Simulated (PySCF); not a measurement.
# The cost of calculations on C3H3FGeO2

C3H3FGeO2 has 10 atoms, and is taken here as neutral and with spin multiplicity 1. An NMR calculation at the PBE0/pcSseg-1 level (158 basis functions) needed 17 s in PySCF, on 1 thread of an Arm Neoverse V2.

Neighbour distances include: Ge–O 1.86 Å, Ge–C 1.94 to 2.33 Å, C–F 1.31 Å, C–O 1.20 to 1.37 Å. NMR calculations, run with PySCF 2.14.0 (with in-house routines). Settings: pcSseg-1 (158 functions); density fitting. Hardware for each run: 1 thread of an Arm Neoverse V2.

| Method | Mean C shielding (ppm) | Mean H shielding (ppm) | HOMO–LUMO gap (eV) | Wall time |
| --- | --- | --- | --- | --- |
| KT3 | 27.5 | 24.31 | 2.76 | 23 s |
| PBE | 14.3 | 23.85 | 2.65 | 23 s |
| PBE0 | 17.1 | 24.11 | 4.80 | 17 s |
| WP04 | 3.9 | 24.94 | 3.82 | 18 s |

With matching settings and hardware, PBE0 took about 0.75 times as long as PBE. A ratio under one can come from fewer iterations or a quieter host.

Each time is the wall time of a single run on a host shared with other jobs, which makes it rough. The results hold for the settings shown, and need not be converged.
